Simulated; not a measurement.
The cost of calculations on C6H11N

C6H11N (SMILES NC1CC=CCC1) has 18 atoms, and is taken here as neutral and with spin multiplicity 1. A run at the CCSD(T)/def2-SVP level (153 basis functions) needed 37 s, on 4 threads of an Arm Neoverse V1.

Neighbour distances: C–N 1.45 Å, C–C 1.34 to 1.53 Å, N–H 1.02 Å, C–H 1.10 to 1.11 Å. Single points, computed with an electronic-structure code. Each run used 4 threads of an Arm Neoverse V1.

Method   Basis                       Energy (hartree)  Correlation energy (hartree)  Wall time  Notes
MP2      def2-TZVPP (371 functions)  −289.37028        −1.21782                      11 s       7 frozen orbitals
CCSD(T)  def2-SVP (153 functions)    −288.94369        −1.10754                      37 s       7 frozen orbitals

No cost ratio is given, since the runs differ in settings.

Another geometry was used too. Neighbour distances: C–N 1.45 Å, C–C 1.32 to 1.54 Å, N–H 1.01 to 1.02 Å, C–H 1.08 to 1.10 Å. Single point, computed with an electronic-structure code. Settings: def2-SVP (153 functions); no search from other starts. r²SCAN-D4 took 2.2 s on 4 threads of an Arm Neoverse V1. Result: energy −289.60720 hartree.

The CCSD(T)/def2-SVP run was launched with:
    dft run input.yaml --threads 4 --pin off --max-ram 7830MiB --events-out events.jsonl --progress --plain --runs-dir runs

Times are wall-clock times, each measured once on a host shared with other jobs, which makes it rough. The program was a development build of December 2026, and later builds may differ in speed. Unless noted, its times include a search for a lower state from other starts. Results belong to these settings; their convergence is not shown here.
